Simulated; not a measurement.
# InSiNH2F2: results and run times by method

InSiNH2F2 (SMILES N[Si-](F)[In+][F]) has 7 atoms, and is taken here as neutral and with spin multiplicity 1. A run at the r²SCAN-D4/def2-SVP level (96 basis functions) took 3.9 s, on 1 thread of an Arm Neoverse V2. Every run below took under ten seconds.

Neighbour distances include: In–Si 2.99 Å, In–F 2.07 Å, Si–F 1.63 Å, Si–N 1.72 Å. Single points, computed with an electronic-structure code. Each one ran with 1 thread of an Arm Neoverse V2.

| Method | Basis | Energy (hartree) | HOMO–LUMO gap (eV) | Wall time | Notes |
| --- | --- | --- | --- | --- | --- |
| r²SCAN-D4 | def2-SVP (96 functions) | −735.01312 | 3.34 | 3.9 s | no search from other starts; core potential |
| HF | STO-3G (53 functions) | −6219.42139 | – | 0.80 s |  |

No ratio is drawn from the two times, since the runs differ in settings.

The r²SCAN-D4/def2-SVP run was launched with `dft run input.yaml --threads 1 --pin off --max-ram 2610MiB --events-out events.jsonl --progress --plain --runs-dir runs`.

Times are wall-clock times, each measured once on a shared host, where other jobs can slow it. The program was a development build of December 2026, and later builds may differ in speed. Unless noted, its times include a search for a lower state from other starts. Results belong to these settings; their convergence is not shown here.
